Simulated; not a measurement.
# C2H8ClFSi2: results and run times by method

C2H8ClFSi2 (SMILES F[SiH](Cl)CC[SiH3]) has 14 atoms, and is taken here as neutral and with spin multiplicity 1. A run at the CCSD(T)/def2-SVP level (136 basis functions) needed 17 s, on 4 threads of an Arm Neoverse V1. Every run below took under a minute.

Neighbour distances include: Si–Cl 2.07 Å, Si–F 1.62 Å, Si–C 1.86 to 1.89 Å, C–C 1.54 Å. Single points, run with an electronic-structure code. Each one ran with 4 threads of an Arm Neoverse V1.
- PBE0 (def2-SVPD, 202 functions; also forces): 6.3 s; energy −1219.14008 hartree, HOMO–LUMO gap 8.47 eV, dipole 1.71 D
- MP2 (def2-TZVPP, 331 functions; 18 frozen orbitals): 8.1 s; energy −1218.47543 hartree, correlation energy −1.03593 hartree
- CCSD(T) (def2-SVP, 136 functions; 18 frozen orbitals): 17 s; energy −1217.74864 hartree, correlation energy −0.89349 hartree

No ratio to PBE0/def2-SVPD is drawn for MP2/def2-TZVPP or CCSD(T)/def2-SVP, since the runs differ in settings.

Another geometry was used too. Neighbour distances include: Si–Cl 2.00 Å, Si–F 1.61 Å, Si–C 1.90 Å, C–C 1.53 Å. Single point, run with an electronic-structure code. Settings: def2-SVP (136 functions); no search from other starts. r²SCAN-D4 took 2.1 s on 4 threads of an Arm Neoverse V1. Result: energy −1219.53075 hartree.

The CCSD(T)/def2-SVP run was launched with `dft run input.yaml --threads 4 --pin off --max-ram 7830MiB --events-out events.jsonl --progress --plain --runs-dir runs`.

Each time is the wall time of a single run on a shared host, where other jobs can slow it. The program was a development build of December 2026, and later builds may differ in speed. Unless noted, its times include a search for a lower state from other starts. The results hold for the settings shown, and need not be converged.
